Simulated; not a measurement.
# Timings for Si3Bi2Te2: PBE and r²SCAN

The system is a crystal of composition Si3Bi2Te2. A run at the r²SCAN level (7 atoms, 12×12×12 k mesh) needed 2.3 min, on 1 thread of an Intel Xeon Platinum 8488C (Sapphire Rapids). Every run below took under ten minutes.

Cell: 7 atoms, space group R-3m, edges of 14.484 Å, angles of 15.2°, 25.88 Å³ per atom. Single points with forces and stress, computed with an electronic-structure code. Settings: a 12×12×12 k mesh; no spin polarisation. Each run used 1 thread of an Intel Xeon Platinum 8488C (Sapphire Rapids).
- PBE (plane waves to 420 eV with PAW; also bands on a path, DOS, Bader charges, populations and fields on a grid): 5.3 min; no gap, pressure 0.0 GPa, largest force 0.003 eV/Å
- r²SCAN (plane waves to 500 eV with PAW): 2.3 min; no gap, pressure −0.7 GPa, largest force 0.212 eV/Å

No cost ratio is given, since the runs differ in settings.

The r²SCAN run was launched with `dft run input.yaml --threads 1 --pin off --max-ram 2560MiB --backend cpu --events-out ev --progress --plain --runs-dir out`.

Times are wall-clock times, each measured once on a host shared with other jobs, which makes it rough. The times of the program are those of a development build of December 2026. The results hold for the settings shown, and need not be converged.
